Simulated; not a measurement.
# The cost of calculations on GaBHS

GaBHS has 4 atoms, and is taken here as neutral and with spin multiplicity 4, which need not be its ground state. A run at the CCSDT(Q)/cc-pVDZ level (64 basis functions) finished in 1.9 min, on 1 thread of an Arm Neoverse V1.

Neighbour distances: Ga–S 2.25 Å, B–S 1.78 Å, B–H 1.20 Å. Single points, run with an electronic-structure code. Each one ran with 1 thread of an Arm Neoverse V1.

| Method | Basis | Energy (hartree) | Correlation energy (hartree) | Dipole (D) | Wall time | Notes |
| --- | --- | --- | --- | --- | --- | --- |
| BLYP | cc-pVDZ (64 functions) | −2348.39069 | – | – | 16 s | unrestricted |
| PBE | cc-pVDZ (64 functions) | −2347.83189 | – | – | 17 s | unrestricted |
| r²SCAN | cc-pVDZ (64 functions) | −2348.28246 | – | 1.95 | 65 s | unrestricted; also forces |
| HF | cc-pVDZ (64 functions) | −2345.93441 | – | – | 4.8 s | unrestricted |
| B3LYP | cc-pVDZ (64 functions) | −2348.40192 | – | – | 22 s | unrestricted |
| CAM-B3LYP | cc-pVDZ (64 functions) | −2348.43420 | – | – | 15 s | unrestricted |
| ωB97M-V | cc-pVDZ (64 functions) | −2348.19041 | – | 0.80 | 63 s | unrestricted; also forces |
| B2PLYP | cc-pVDZ (64 functions) | −2347.74758 | – | – | 21 s | 20 frozen orbitals; unrestricted |
| MP2 | cc-pVDZ (64 functions) | −2362.16722 | −0.23502 | – | 25 s | 15 frozen orbitals; restricted open-shell; scalar-relativistic; also forces |
| RPA@PBE | cc-pVDZ (64 functions) | −2346.30280 | −0.42949 | – | 23 s | 20 frozen orbitals; unrestricted |
| MRCISD+Q(9,6) | STO-3G (33 functions) | −2319.17643 | – | – | 19 s | frozen core; restricted open-shell |
| CCSD(T) | cc-pVDZ (64 functions) | −2346.18905 | −0.25464 | – | 40 s | 20 frozen orbitals; unrestricted; also forces |
| CCSDT(Q) | cc-pVDZ (64 functions) | −2346.19111 | −0.25669 | – | 1.9 min | 20 frozen orbitals; unrestricted |

No ratio to PBE/cc-pVDZ is drawn for the higher levels, because of different settings or searches for a lower state. CCSDT(Q)/cc-pVDZ lies 2.06 millihartree below CCSD(T)/cc-pVDZ.

The CCSDT(Q)/cc-pVDZ run was launched with `dft run in.yaml --threads 1 --pin off --events-out ev --progress --plain --max-ram 2393MiB`.

Times are wall-clock times, each measured once on a shared host, where other jobs can slow it. The program was a development build of December 2026, and later builds may differ in speed. Unless noted, its times include a search for a lower state from other starts. The results hold for the settings shown, and need not be converged.
